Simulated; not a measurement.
# SiPNH5O: results and run times by method

SiPNH5O (SMILES N[PH].[O][SiH2]) has 9 atoms, and is taken here as neutral and with spin multiplicity 2. A run at the r²SCAN-D4/def2-SVP level (89 basis functions) took 2.7 s, on 2 threads of an Arm Neoverse V1. Every run below took under ten seconds.

Neighbour distances include: P–N 1.72 Å, Si–O 1.51 Å, P–H 1.40 Å, Si–H 1.46 Å. No bond of normal length joins PNH3 and SiH2O, which come within 2.40 Å. Single points, computed with an electronic-structure code. Settings: unrestricted. Each run used 2 threads of an Arm Neoverse V1.

| Method | Basis | Energy (hartree) | Wall time | Notes |
| --- | --- | --- | --- | --- |
| r²SCAN-D4 | def2-SVP (89 functions) | −763.36953 | 2.7 s | no search from other starts |
| HF | STO-3G (33 functions) | −752.88401 | 0.68 s |  |

No ratio is drawn from the two times, since the runs differ in settings. ⟨S²⟩ of the unrestricted determinant reaches 0.99, against 0.75 for a pure spin state.

The r²SCAN-D4/def2-SVP run was launched with `dft run input.yaml --threads 2 --pin off --max-ram 4350MiB --events-out events.jsonl --progress --plain --runs-dir runs`.

Each time is the wall time of a single run on a shared host, where other jobs can slow it. The program was a development build of December 2026, and later builds may differ in speed. Unless noted, its times include a search for a lower state from other starts. Results belong to these settings; their convergence is not shown here.
